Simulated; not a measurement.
How long does CCSD(T) take for CH4FSn?

CH4FSn (SMILES F[CH+][SnH3]) has 7 atoms, and is taken here with a charge of +1 and with spin multiplicity 1. A run at the CCSD(T)/def2-TZVPP level (168 basis functions) took 96 s, on 2 threads of an Arm Neoverse N1. Every run below took under five minutes.

Neighbour distances: Sn–C 2.27 Å, C–F 1.25 Å, Sn–H 1.68 to 1.69 Å, C–H 1.10 Å. Single points, run with an electronic-structure code. Settings: def2-TZVPP (168 functions); core potential. Each one ran with 2 threads of an Arm Neoverse N1.

Method     Energy (hartree)  Correlation energy (hartree)  HOMO–LUMO gap (eV)  Wall time  Notes
PBE-D4     −354.16147        –                             –                   3.0 s
r²SCAN-D4  −354.32571        –                             –                   6.0 s
B3LYP-D4   −354.39710        –                             –                   3.9 s
PBE0-D4    −354.17362        –                             5.00                3.8 s
ωB97M-V    −354.21412        –                             –                   14 s
CCSD(T)    −353.43575        −0.75451                      –                   96 s       6 frozen orbitals

On like hardware and at like settings, r²SCAN-D4 took about 2.0 times as long as PBE-D4, ωB97M-V about 4.6 times and CCSD(T) about 32 times.

The CCSD(T) run was launched with:
    dft run in.yaml --threads 2 --pin off --events-out ev --progress --plain --max-ram 4352MiB

Each time is the wall time of a single run on a host shared with other jobs, which makes it rough. The program was a development build of December 2026, and later builds may differ in speed. Unless noted, its times include a search for a lower state from other starts. The results hold for the settings shown, and need not be converged.
